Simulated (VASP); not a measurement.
# Co3InN at 4 levels of theory: results, times and hardware

The system is a crystal of composition Co3InN. A run at the r²SCAN level (5 atoms, 5×5×5 k mesh) took 6.0 min in VASP, with 1 MPI rank on an Intel Xeon Platinum 8259CL (Cascade Lake).

Cell: 5 atoms, space group Pm-3m, edges of 3.827 Å, angles of 90°, 11.21 Å³ per atom. Single points with populations, computed with VASP 6.6.1. Settings: spin-polarised.
- PBE (plane waves to 520 eV with PAW (Co, In_d, N); 5×5×5 mesh; also bands on a path): 1.9 min with 1 MPI rank on an Intel Xeon Platinum 8259CL (Cascade Lake); no gap, pressure 3.2 GPa, net moment 2.74 μB
- PBEsol (plane waves to 520 eV with PAW (Co, In_d, N); 5×5×5 mesh; also bands on a path): 1.9 min with 1 MPI rank on an Intel Xeon Platinum 8259CL (Cascade Lake); no gap, pressure −6.1 GPa, net moment 2.58 μB
- TPSS (plane waves to 520 eV with PAW (Co, In_d, N); 5×5×5 mesh; also bands on a path): 8.3 min with 1 MPI rank on an Intel Xeon Platinum 8259CL (Cascade Lake); no gap, pressure 0.2 GPa, net moment 3.06 μB
- r²SCAN (plane waves to 520 eV with PAW (Co, In_d, N); 5×5×5 mesh; also bands on a path): 6.0 min with 1 MPI rank on an Intel Xeon Platinum 8259CL (Cascade Lake); no gap, pressure 0.0 GPa, net moment 3.35 μB
- r²SCAN (plane waves to 660 eV with PAW (Co, In_d, N); 7×7×7 mesh; also fields on a grid): 3.3 min with 1 MPI rank on an Intel Xeon Platinum 8375C (Ice Lake); no gap, pressure −0.5 GPa, net moment 3.22 μB

With matching settings and hardware, r²SCAN (5×5×5 mesh) took about 3.2 times as long as PBE. No ratio to PBE is drawn for r²SCAN (7×7×7 mesh), since the runs differ in hardware and settings. The time of r²SCAN (7×7×7 mesh) includes a first step with PBE, which took 69 s.

The r²SCAN (5×5×5 mesh) run was launched with `mpirun -np 1 vasp_std > vasp.out`.

Each time is the wall time of a single run on a host shared with other jobs, which makes it rough. The results hold for the settings shown, and need not be converged.
